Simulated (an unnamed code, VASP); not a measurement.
# How long does HSE06 take for KCrS2?

The system is a crystal of composition KCrS2. A run at the HSE06 level (4 atoms, 4×4×4 k mesh) took 22 min in VASP, with 4 MPI ranks on an Intel Xeon Platinum 8375C (Ice Lake).

Starting cell: 4 atoms, space group R-3m, edges of 7.390 Å, angles of 28.6°, 20.43 Å³ per atom. Relaxation of cell and atoms, run with the unnamed code. Further output: populations. Settings: plane waves to 420 eV with PAW; a 12×12×12 k mesh; spin-polarised; PBE. Result: relaxed volume 20.61 Å³/atom, gap 1.22 eV, net moment 3.00 μB.

Another cell: 4 atoms, space group R-3m, edges of 3.630, 3.630 and 7.381 Å, angles of 104.2°, 90° and 120°, 20.19 Å³ per atom. Single point with forces, stress, populations and fields on a grid, run with VASP 6.6.1. Settings: plane waves to 400 eV with PAW (Cr_pv, K_sv, S); a 4×4×4 k mesh; spin-polarised. HSE06 took 22 min with 4 MPI ranks on an Intel Xeon Platinum 8375C (Ice Lake). Result: gap 2.55 eV, pressure 1.6 GPa, largest force 0.505 eV/Å, net moment 3.00 μB.

The forces show that the atoms are well away from equilibrium. The time of HSE06 includes a first step with PBE, which took 22 s.

Each step of the HSE06 run was launched with `mpirun -np 4 vasp_std > vasp.out`.

Each time is the wall time of a single run on a host shared with other jobs, which makes it rough. The unnamed code was a development build of December 2026. Gaps are read on the k mesh, which can miss the band edges. The results hold for the settings shown, and need not be converged.
